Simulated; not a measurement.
# C2H6MgOS: results and run times by method

C2H6MgOS (SMILES C[O][Mg][S]C) has 11 atoms, and is taken here as neutral and with spin multiplicity 1. A run at the CCSD(T)/def2-TZVPP level (251 basis functions) finished in 46 s, on 4 threads of an Intel Xeon 6975P-C (Granite Rapids). Every run below took under a minute.

Neighbour distances include: Mg–S 2.28 Å, C–S 1.83 Å, Mg–O 1.76 Å, C–O 1.38 Å. Single points, computed with an electronic-structure code. Each one ran with 4 threads of an Intel Xeon 6975P-C (Granite Rapids).

| Method | Basis | Energy (hartree) | Correlation energy (hartree) | HOMO–LUMO gap (eV) | Dipole (D) | Wall time | Notes |
| --- | --- | --- | --- | --- | --- | --- | --- |
| LDA | def2-TZVPP (251 functions) | −749.83656 | – | 3.39 | – | 0.75 s |  |
| revPBE-D4 | def2-TZVPP (251 functions) | −753.30899 | – | 3.56 | – | 1.1 s |  |
| B97M-V | def2-TZVPP (251 functions) | −753.28699 | – | 3.81 | – | 4.1 s |  |
| r²SCAN-D4 | def2-TZVPP (251 functions) | −753.31715 | – | 4.15 | 1.34 | 2.1 s | also forces |
| HSE06-D4 | def2-TZVPP (251 functions) | −753.01503 | – | 4.62 | – | 1.8 s |  |
| PBE0-D4 | def2-TZVPP (251 functions) | −753.03672 | – | 5.38 | – | 1.7 s |  |
| ωB97X-V | def2-TZVPP (251 functions) | −753.31218 | – | 9.37 | – | 3.7 s |  |
| B2PLYP | def2-TZVPP (251 functions) | −753.14110 | – | – | – | 2.6 s | 9 frozen orbitals |
| MP2 | def2-QZVPP (484 functions) | −752.46569 | −1.06325 | – | – | 11 s | 9 frozen orbitals |
| RPA@PBE | def2-TZVPP (251 functions) | −752.88064 | −1.55828 | – | – | 4.6 s | 9 frozen orbitals |
| CCSD(T) | def2-TZVPP (251 functions) | −752.41945 | −1.04559 | – | – | 46 s | 9 frozen orbitals |

At the same numerical settings on the same kind of machine, B2PLYP/def2-TZVPP took about 2.4 times as long as revPBE-D4/def2-TZVPP, RPA@PBE/def2-TZVPP about 4.1 times and CCSD(T)/def2-TZVPP about 42 times. No ratio to revPBE-D4/def2-TZVPP is drawn for r²SCAN-D4/def2-TZVPP or MP2/def2-QZVPP, since the runs differ in settings.

The CCSD(T)/def2-TZVPP run was launched with `dft run in.yaml --threads 4 --pin off --events-out ev --progress --plain --max-ram 10444MiB`.

Each time is the wall time of a single run on a host shared with other jobs, which makes it rough. The times of the program are those of a development build of December 2026. Unless noted, its times include a search for a lower state from other starts. The results hold for the settings shown, and need not be converged.
